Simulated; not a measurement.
# The cost of calculations on Sr2CaCu2TlO7

The system is a crystal of composition Sr2CaCu2TlO7. A run at the r²SCAN level (13 atoms, 9×9×3 k mesh) needed 80 s, on 1 thread of an Arm Neoverse V1. Every run below took under five minutes.

Cell: 13 atoms, space group P4/mmm, edges of 3.782, 3.782 and 12.291 Å, angles of 90°, 13.52 Å³ per atom. Single points with forces, stress, populations and field gradients, run with an electronic-structure code. Settings: a 9×9×3 k mesh; no spin polarisation. Each one ran with 1 thread of an Arm Neoverse V1.

| Method | Basis | Gap (eV) | Pressure (GPa) | Largest force (eV/Å) | Wall time |
| --- | --- | --- | --- | --- | --- |
| PBE | PAW, 420 eV | none | −0.1 | 0.053 | 44 s |
| r²SCAN | PAW, 500 eV | none | −4.6 | 0.210 | 80 s |

No ratio is drawn from the two times, since the runs differ in settings.

The r²SCAN run was launched with `dft run input.yaml --threads 1 --pin off --max-ram 2560MiB --backend cpu --events-out ev --progress --plain --runs-dir out`.

Each time is the wall time of a single run on a shared host, where other jobs can slow it. The program was a development build of December 2026, and later builds may differ in speed. The results hold for the settings shown, and need not be converged.
